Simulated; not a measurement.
# How long does PBE0 take for SiPH5Cl2?

SiPH5Cl2 has 9 atoms, and is taken here as neutral and with spin multiplicity 1. A geometry optimisation at the PBE0/def2-SVP level (97 basis functions) took 30 s, on 2 threads of an Arm Neoverse V2. Every run below took under a minute.

Neighbour distances at the start include: Si–Cl 2.07 Å, Si–P 2.20 Å, P–H 1.43 Å, Si–H 1.48 Å. No bond of normal length joins SiPH3Cl2 and H2, which come within 2.02 Å. Geometry optimisation, run with an electronic-structure code. Settings: def2-SVP (97 functions). PBE0 took 30 s on 2 threads of an Arm Neoverse V2. Result: energy −1553.27399 hartree, dipole 1.28 D.

Neighbour distances at the start include: Si–Cl 2.08 Å, Si–P 2.20 Å, P–H 1.43 Å, Si–H 1.48 Å. No bond of normal length joins SiPH3Cl2 and H2, which come within 2.03 Å. Geometry optimisation, computed with an electronic-structure code. Settings: def2-SVP (97 functions). B3LYP-D4 took 19 s on 2 threads of an Arm Neoverse V2. Result: energy −1553.91427 hartree, dipole 1.28 D.

The PBE0 run was launched with `dft run input.yaml --threads 2 --pin off --max-ram 3072MiB --backend cpu --events-out ev --progress --plain --runs-dir out`.

Times are wall-clock times, each measured once on a host shared with other jobs, which makes it rough. The times of the program are those of a development build of December 2026. Unless noted, its times include a search for a lower state from other starts. The results hold for the settings shown, and need not be converged.
